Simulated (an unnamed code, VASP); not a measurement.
# What PBE and r²SCAN cost for MgCdSe2

The system is a crystal of composition MgCdSe2. A relaxation of cell and atoms at the r²SCAN+rVV10 level (8 atoms, 12×12×2 k mesh) finished in 81 min in VASP, with 1 MPI rank on an Intel Xeon.

Starting cell: 8 atoms, space group P6_3/mmc, edges of 3.869, 3.869 and 13.480 Å, angles of 90°, 90° and 120°, 21.84 Å³ per atom. Relaxation of cell and atoms, computed with VASP 6.6.1. Settings: plane waves to 660 eV with PAW (Cd, Mg, Se); a 12×12×2 k mesh; no spin polarisation. r²SCAN+rVV10 took 81 min with 1 MPI rank on an Intel Xeon. Result: relaxed volume 22.09 Å³/atom, gap 0.65 eV.

The time of r²SCAN+rVV10 includes a first relaxation with PBE, which took 12 min.

Starting cell: 8 atoms, space group P6_3/mmc, edges of 5.760, 5.760 and 8.372 Å, angles of 90°, 90° and 120°, 30.06 Å³ per atom. Relaxation of cell and atoms, run with the unnamed code. Settings: plane waves to 420 eV with PAW; a 3×3×2 k mesh; no spin polarisation; PBE on 1 thread of an Arm Neoverse V2. Result: relaxed volume 27.52 Å³/atom, no gap.

Each step of the r²SCAN+rVV10 run was launched with `mpirun -np 1 vasp_std > vasp.out`.

Each time is the wall time of a single run on a shared host, where other jobs can slow it. Gaps are read on the k mesh, which can miss the band edges. The results hold for the settings shown, and need not be converged.
